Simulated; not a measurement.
What r²SCAN and CCSD(T) cost for B2NHF2

B2NHF2 (SMILES FB=NBF) has 6 atoms, and is taken here as neutral and with spin multiplicity 1. A run at the CCSD(T)/def2-TZVP level (161 basis functions) needed 39 s, on 2 threads of an Arm Neoverse V1.

Neighbour distances: B–F 1.28 to 1.33 Å, B–N 1.26 to 1.40 Å, B–H 1.21 Å. Single points, run with an electronic-structure code. Each one ran with 2 threads of an Arm Neoverse V1.

Method   Basis                       Energy (hartree)  Correlation energy (hartree)  HOMO–LUMO gap (eV)  Dipole (D)  Wall time  Notes
PBE0     def2-TZVPD (200 functions)  −304.69052        –                             7.93                2.15        4.2 s      also forces
CCSD(T)  def2-TZVP (161 functions)   −304.47469        −0.90612                      –                   –           39 s       5 frozen orbitals

No cost ratio is given, since the runs differ in settings.

Another geometry was used too. Neighbour distances: B–F 1.28 to 1.32 Å, B–N 1.26 to 1.39 Å, B–H 1.17 Å. Single point, run with an electronic-structure code. Settings: def2-SVP (75 functions); no search from other starts. r²SCAN-D4 took 1.1 s on 2 threads of an Arm Neoverse V1. Result: energy −304.50445 hartree.

The CCSD(T)/def2-TZVP run was launched with:
    dft run input.yaml --threads 2 --pin off --max-ram 4350MiB --events-out events.jsonl --progress --plain --runs-dir runs

Each time is the wall time of a single run on a host shared with other jobs, which makes it rough. The program was a development build of December 2026, and later builds may differ in speed. Unless noted, its times include a search for a lower state from other starts. Results belong to these settings; their convergence is not shown here.
